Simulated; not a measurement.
# What r²SCAN and HSE06 cost for La8Al8SeO23

The system is a supercell of composition La8Al8SeO23 with a charge of −1 per cell. A run at the HSE06 level (40 atoms, 1×1×1 shifted k mesh) needed 3.3 min, on 7 threads of an Arm Neoverse V2.

Cell: 40 atoms, edges of 7.544 Å, angles of 90°, 10.73 Å³ per atom. Single points with forces, populations and analysis of states, run with an electronic-structure code. Settings: a 1×1×1 shifted k mesh; spin-polarised; symmetry off. Each one ran with 7 threads of an Arm Neoverse V2.

| Method | Basis | Gap (eV) | Largest force (eV/Å) | Net moment (μB) | Wall time |
| --- | --- | --- | --- | --- | --- |
| r²SCAN | PAW, 500 eV | 0.27 | 0.230 | 1.00 | 33 s |
| HSE06 | PAW, 420 eV | 0.74 | 0.145 | 1.00 | 3.3 min |

No ratio is drawn from the two times, since the runs differ in settings. At one k point in this cell, the results of HSE06 may be off.

The HSE06 run was launched with `dft run in.yaml --threads 7 --pin off --max-ram 13300MiB --runs-dir r --events-out ev --progress --plain`.

Times are wall-clock times, each measured once on a shared host, where other jobs can slow it. The program was a development build of December 2026, and later builds may differ in speed. With spin, its times can include a search for a lower state. Gaps lie between the cell's highest filled and lowest empty level on the k mesh. The 1×1×1 mesh is coarse, and a denser one would cost more. The results hold for the settings shown, and need not be converged.
